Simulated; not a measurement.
# Timings for Si27H34: PBE and PBE0

Si27H34 has 61 atoms, and is taken here with a charge of −1 and with spin multiplicity 2. A run at the PBE0-D4/def2-SVP level (656 basis functions) took 22 s, on one NVIDIA H100 GPU and 4 threads of an AMD EPYC 7R13 (Zen 3). Every run below took under a minute.

Neighbour distances: Si–Si 2.35 to 2.37 Å, Si–H 1.51 Å. Single points, run with an electronic-structure code. Settings: def2-SVP (656 functions); unrestricted; no search from other starts; density fitting. Each run used one NVIDIA H100 GPU and 4 threads of an AMD EPYC 7R13 (Zen 3).

| Method | Energy (hartree) | Wall time | Notes |
| --- | --- | --- | --- |
| PBE-D4 | −7830.83441 | 10 s | started from an earlier run |
| PBE0-D4 | −7831.62604 | 22 s |  |

No ratio is drawn from the two times, since the runs differ in settings. The highest filled level lies above zero in at least one run, where the extra charge is then held only by the finite basis.

The PBE0-D4 run was launched with `dft run in.yaml --threads 4 --pin off --events-out ev --progress --plain --max-ram 66560MiB --backend cuda --devices 0, --max-vram 37GiB`.

Times are wall-clock times, each measured once on a host shared with other jobs, which makes it rough. Other jobs may have used the GPU too. The times of the program are those of a development build of December 2026. Results belong to these settings; their convergence is not shown here.
